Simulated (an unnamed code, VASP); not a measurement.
The cost of calculations on Na2PdSe2

The system is a crystal of composition Na2PdSe2. A relaxation of cell and atoms at the r²SCAN+rVV10 level (10 atoms, 4×4×4 k mesh) needed 74 s in the unnamed code, on 4 threads of an Intel Xeon Platinum 8488C (Sapphire Rapids).

Starting cell: 10 atoms, space group Cmmm, edges of 5.876, 5.876 and 7.401 Å, angles of 90°, 90° and 102.3°, 24.97 Å³ per atom. Relaxation of cell and atoms, computed with the unnamed code. Settings: plane waves to 500 eV with PAW; a 4×4×4 k mesh; no spin polarisation. r²SCAN+rVV10 took 74 s on 4 threads of an Intel Xeon Platinum 8488C (Sapphire Rapids). Result: relaxed volume 24.82 Å³/atom, gap 0.70 eV.

The cell is the same as at the start above. Single point with forces and stress, run with VASP 6.6.1. Settings: plane waves to 500 eV with PAW (Na_pv, Pd, Se); a 4×4×4 k mesh; no spin polarisation; PBEsol. Result: gap 0.49 eV, pressure 0.1 GPa, largest force 0.008 eV/Å.

The r²SCAN+rVV10 run was launched with:
    dft run input.yaml --threads 4 --pin off --max-ram 4608MiB --backend cpu --events-out ev --progress --plain --runs-dir out

Each time is the wall time of a single run on a host shared with other jobs, which makes it rough. The unnamed code was a development build of December 2026, and later builds may differ in speed. Gaps are read on the k mesh, which can miss the band edges. The results hold for the settings shown, and need not be converged.
